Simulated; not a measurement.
# Cd10H30Se10 at 3 levels of theory: results, times and hardware

Cd10H30Se10 has 50 atoms, and is taken here with a charge of +1 and with spin multiplicity 2. A run at the PBE0-D4/def2-TZVP level (1060 basis functions) finished in 36 s, on one NVIDIA H100 GPU and 11 threads of an AMD EPYC 7R13 (Zen 3). Every run below took under a minute.

Neighbour distances include: Cd–Cd 3.21 to 3.25 Å, Cd–Se 2.65 to 3.20 Å, Cd–H 1.67 to 2.00 Å, Se–H 1.47 to 1.86 Å. No bond of normal length joins Cd10H24Se10, H2, H2 and H2, which come within 2.83 Å. Single points, run with an electronic-structure code. Settings: def2-TZVP (1060 functions); unrestricted; no search from other starts; density fitting; core potential. Each one ran with one NVIDIA H100 GPU and 11 threads of an AMD EPYC 7R13 (Zen 3).
- PBE-D4 (started from an earlier run): 13 s; energy −25707.59136 hartree
- PBE0-D4: 36 s; energy −25708.26660 hartree
- r²SCANh-D4 (started from an earlier run): 34 s; energy −25711.45492 hartree

No ratio to PBE-D4 is drawn for PBE0-D4 or r²SCANh-D4, because of different settings or a start from an earlier run.

The PBE0-D4 run was launched with `dft run in.yaml --threads 11 --pin off --events-out ev --progress --plain --max-ram 110592MiB --backend cuda --devices 0, --max-vram 75GiB`.

Each time is the wall time of a single run on a shared host, where other jobs can slow it. The times of the program are those of a development build of December 2026. The results hold for the settings shown, and need not be converged.
